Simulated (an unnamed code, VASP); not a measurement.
How long does r²SCAN take for KBaH3?

The system is a crystal of composition KBaH3. A relaxation of cell and atoms at the r²SCAN+rVV10 level (10 atoms, 6×4×4 k mesh) finished in 1.8 min in the unnamed code, on 4 threads of an Arm Neoverse V2.

Starting cell: 10 atoms, space group R-3, edges of 6.860, 6.860 and 6.895 Å, angles of 90°, 119.8° and 120°, 23.01 Å³ per atom. Relaxation of cell and atoms, run with the unnamed code. Settings: plane waves to 500 eV with PAW; a 6×4×4 k mesh; no spin polarisation. r²SCAN+rVV10 took 1.8 min on 4 threads of an Arm Neoverse V2. Result: relaxed volume 23.42 Å³/atom, gap 3.19 eV.

The cell is the same as at the start above. Single point with forces, stress and fields on a grid, run with VASP 6.6.1. Settings: plane waves to 500 eV with PAW (Ba_sv, H, K_sv); a 4×4×4 k mesh; no spin polarisation; PBEsol. Result: gap 2.69 eV, pressure 0.2 GPa, largest force 0.049 eV/Å.

A busy host probably lengthened the run of PBEsol.

The r²SCAN+rVV10 run was launched with:
    dft run input.yaml --threads 4 --pin off --max-ram 4608MiB --backend cpu --events-out ev --progress --plain --runs-dir out

Times are wall-clock times, each measured once on a host shared with other jobs, which makes it rough. The times of the unnamed code are those of a development build of December 2026. Gaps are read on the k mesh, which can miss the band edges. The results hold for the settings shown, and need not be converged.
